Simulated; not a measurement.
# C2H4FN at 8 levels of theory: results, times and hardware

C2H4FN has 8 atoms, and is taken here with a charge of +1 and with spin multiplicity 2. A run at the CCSD(T)/def2-TZVPP level (180 basis functions) took 12 min, on 2 threads of an Arm Neoverse V2.

Neighbour distances: C–F 1.39 Å, C–N 1.26 to 1.41 Å, C–H 1.09 Å. Single points, computed with an electronic-structure code. Settings: unrestricted. Each one ran with 2 threads of an Arm Neoverse V2.

| Method | Basis | Energy (hartree) | Correlation energy (hartree) | Wall time | Notes |
| --- | --- | --- | --- | --- | --- |
| PBE-D4 | def2-TZVPP (180 functions) | −232.64089 | – | 4.3 s |  |
| r²SCAN-D4 | def2-TZVPP (180 functions) | −232.77967 | – | 8.5 s |  |
| B3LYP-D4 | def2-TZVPP (180 functions) | −232.90389 | – | 5.5 s |  |
| PBE0-D4 | def2-TZVPP (180 functions) | −232.64267 | – | 4.9 s |  |
| ωB97M-V | def2-TZVPP (180 functions) | −232.80783 | – | 28 s |  |
| B2PLYP | def2-TZVPP (180 functions) | −232.72537 | – | 8.5 s | 4 frozen orbitals |
| MP2 | def2-QZVPP (348 functions) | −232.46009 | −0.77300 | 36 s | 4 frozen orbitals |
| CCSD(T) | def2-TZVPP (180 functions) | −232.46376 | −0.78693 | 12 min | 4 frozen orbitals |

No ratio to PBE-D4/def2-TZVPP is drawn for the higher levels, because of different settings or searches for a lower state.

The CCSD(T)/def2-TZVPP run was launched with `dft run in.yaml --threads 2 --pin off --events-out ev --progress --plain --max-ram 4352MiB`.

Times are wall-clock times, each measured once on a shared host, where other jobs can slow it. The times of the program are those of a development build of December 2026. Unless noted, its times include a search for a lower state from other starts. The results hold for the settings shown, and need not be converged.
